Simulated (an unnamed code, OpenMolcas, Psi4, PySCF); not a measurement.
# BHS at 19 levels of theory: results, times and hardware

BHS has 3 atoms, and is taken here as neutral and with spin multiplicity 1. A run at the CCSD(T)/def2-QZVPP level (157 basis functions) finished in 11 s in the unnamed code, on 1 thread of an Arm Neoverse V1.

Neighbour distances: B–S 1.60 Å, B–H 1.18 Å. The geometry need not be a minimum. Single points, computed with the unnamed code.

| Method | Basis | Energy (hartree) | Correlation energy (hartree) | HOMO–LUMO gap (eV) | Dipole (D) | Wall time | Hardware | Notes |
| --- | --- | --- | --- | --- | --- | --- | --- | --- |
| PBE | 6-31G (24 functions) | −423.38792 | – | 5.67 | – | 0.33 s | 1 thread, Arm Neoverse V2 |  |
| r²SCAN | 6-31G (24 functions) | −423.55544 | – | – | 1.70 | 0.96 s | 1 thread, Arm Neoverse V2 | also forces |
| HF | 6-31G (24 functions) | −422.74902 | – | 13.63 | 2.54 | 0.18 s | 1 thread, Arm Neoverse V2 | also forces |
| B3LYP | 6-31G (24 functions) | −423.62305 | – | – | – | 0.36 s | 1 thread, Arm Neoverse V2 |  |
| HSE06 | 6-31G (24 functions) | −423.41304 | – | – | – | 0.42 s | 1 thread, Arm Neoverse V2 |  |
| r²SCAN0 | 6-31G (24 functions) | −423.54582 | – | – | – | 0.78 s | 1 thread, Arm Neoverse V2 |  |
| B2PLYP | 6-31G (24 functions) | −423.39883 | – | – | – | 0.45 s | 1 thread, Arm Neoverse V2 | 6 frozen orbitals |
| MP2 | def2-mTZVP (44 functions) | −423.02511 | −0.20572 | – | – | 0.21 s | 1 thread, Arm Neoverse V1 | 6 frozen orbitals |
| RPA@PBE | 6-31G (24 functions) | −422.93222 | −0.19565 | – | – | 0.45 s | 1 thread, Arm Neoverse V2 | 6 frozen orbitals |
| MRCISD+Q(8,5) | 6-31G (24 functions) | −422.87922 | – | – | – | 0.45 s | 1 thread, Arm Neoverse V2 | frozen core; no search from other starts; density fitting |
| CCSD(T) | 6-31G (24 functions) | −422.88046 | −0.13144 | – | – | 0.30 s | 1 thread, Arm Neoverse V2 | 6 frozen orbitals; also forces |
| CCSD(T) | def2-QZVPP (157 functions) | −423.16026 | −0.31820 | – | – | 11 s | 1 thread, Arm Neoverse V1 | 6 frozen orbitals |
| BCCD(T) | 6-31G (24 functions) | −422.88053 | −0.13151 | – | – | 0.24 s | 1 thread, Arm Neoverse V2 | 6 frozen orbitals |
| CCSDT(Q) | 6-31G (24 functions) | −422.88130 | −0.13228 | – | – | 0.63 s | 1 thread, Arm Neoverse V2 | 6 frozen orbitals |
| CCSDTQ | 6-31G (24 functions) | −422.88130 | −0.13228 | – | – | 6.5 s | 1 thread, Arm Neoverse V2 | 6 frozen orbitals |
| full CI | 6-31G (24 functions) | −422.88127 | – | – | – | 95 s | 1 thread, Arm Neoverse V2 | 6 frozen orbitals |

On like hardware and at like settings, full CI/6-31G took about 15 times as long as CCSDTQ/6-31G. CCSDTQ/6-31G lies 0.84 millihartree below CCSD(T)/6-31G.

Another geometry was used too. Neighbour distances: B–S 1.60 Å, B–H 1.17 Å. Single points, computed with Psi4 1.11. Settings: def2-TZVPPD (105 functions).

| Method | Energy (hartree) | Correlation energy (hartree) | HOMO–LUMO gap (eV) | Dipole (D) | Notes |
| --- | --- | --- | --- | --- | --- |
| PBE | −423.45574 | – | 5.26 | 1.23 |  |
| r²SCAN | −423.62421 | – | 5.78 | 1.38 | also forces |
| B3LYP | −423.69456 | – | 6.82 | 1.39 |  |
| B2PLYP | −423.52147 | – | – | – | 6 frozen orbitals; density fitting for correlation |
| MP2 | −423.09372 | −0.26328 | – | – | 6 frozen orbitals |
| MP3 | −423.11376 | −0.28332 | – | – | 6 frozen orbitals |
| CCSD | −423.11456 | −0.28412 | – | – | 6 frozen orbitals |

No ratio to PBE is drawn for the higher levels, since the runs differ in hardware or settings. MP2 gives 93 % of the correlation energy of CCSD. A busy host probably lengthened the runs of MP2 and CCSD.

Another geometry was used too. Neighbour distances: B–S 1.59 Å, B–H 1.14 Å. Single points, computed with PySCF 2.14.0. Settings: STO-6G (15 functions). Each run used 1 thread of an Arm Neoverse V1.

| Method | Energy (hartree) | Correlation energy (hartree) | HOMO–LUMO gap (eV) | Dipole (D) | Notes |
| --- | --- | --- | --- | --- | --- |
| PBE | −421.97087 | – | 6.45 | 0.04 |  |
| r²SCAN | −422.16639 | – | 6.95 | 0.19 |  |
| PBE0 | −422.02094 | – | 8.76 | 0.28 |  |
| B2PLYP | −421.99046 | – | – | – | 6 frozen orbitals |
| MP2 | −421.46986 | −0.10405 | – | – | 6 frozen orbitals |
| CISD | −421.47351 | −0.10770 | – | – | 6 frozen orbitals |
| CCSD(T) | −421.48445 | −0.11864 | – | – | 6 frozen orbitals |
| CCSDTQ | −421.48505 | −0.11923 | – | – | 6 frozen orbitals |

No ratio to PBE is drawn for the higher levels, because of a very short run. CCSDTQ lies 0.60 millihartree below CCSD(T).

Neighbour distances: B–S 1.60 Å, B–H 1.17 Å. Single points, run with OpenMolcas 26.06.

| Method | Basis | Energy (hartree) | Correlation energy (hartree) | HOMO–LUMO gap (eV) | Dipole (D) | Notes |
| --- | --- | --- | --- | --- | --- | --- |
| PBE | def2-TZVPPD (105 functions) | −423.45574 | – | 5.26 | 1.23 | also forces |
| r²SCAN | def2-TZVPPD (105 functions) | −423.62419 | – | 5.78 | 1.38 | also forces |
| HF | def2-TZVPPD (105 functions) | −422.83045 | – | 12.07 | 2.00 | also forces |
| B3LYP | def2-TZVPPD (105 functions) | −423.69456 | – | 6.82 | 1.39 | also forces |
| B2PLYP | def2-TZVPPD (105 functions) | −423.52147 | – | – | – | 6 frozen orbitals |
| MP2 | def2-TZVPPD (105 functions) | −423.09372 | −0.26328 | – | – | 6 frozen orbitals |
| CISD | STO-3G (15 functions) | −418.22737 | −0.10744 | – | – | 6 frozen orbitals |
| CCSD(T) | def2-TZVPPD (105 functions) | −423.13073 | −0.30028 | – | – | 6 frozen orbitals; Cholesky decomposition |

The CCSD(T)/def2-QZVPP run was launched with `dft run in.yaml --threads 1 --pin off --events-out ev --progress --plain --max-ram 2393MiB`.

Times are wall-clock times, each measured once on a host shared with other jobs, which makes it rough. The times of the unnamed code are those of a development build of December 2026. Unless noted, its times include a search for a lower state from other starts. The results hold for the settings shown, and need not be converged.
